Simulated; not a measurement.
# Timings for AlSn2H7: HF and r²SCAN

AlSn2H7 has 10 atoms, and is taken here as neutral and with spin multiplicity 1. A run at the r²SCAN-D4/def2-SVP level (105 basis functions) needed 2.8 s, on 2 threads of an Arm Neoverse V1.

Neighbour distances: Sn–Sn 2.91 Å, Al–Sn 2.85 Å, Sn–H 1.78 Å, Al–H 1.53 to 1.70 Å. No bond of normal length joins AlSn2H5, H and H, which come within 0.82 Å. Single points, computed with an electronic-structure code. Hardware for each run: 2 threads of an Arm Neoverse V1.

| Method | Basis | Energy (hartree) | Wall time | Notes |
| --- | --- | --- | --- | --- |
| r²SCAN-D4 | def2-SVP (105 functions) | −675.21607 | 2.8 s | no search from other starts; core potential |
| HF | STO-3G (70 functions) | −12169.50168 | 1.4 s |  |

No ratio is drawn from the two times, since the runs differ in settings.

The r²SCAN-D4/def2-SVP run was launched with `dft run input.yaml --threads 2 --pin off --max-ram 4350MiB --events-out events.jsonl --progress --plain --runs-dir runs`.

Times are wall-clock times, each measured once on a shared host, where other jobs can slow it. The times of the program are those of a development build of December 2026. Unless noted, its times include a search for a lower state from other starts. The results hold for the settings shown, and need not be converged.
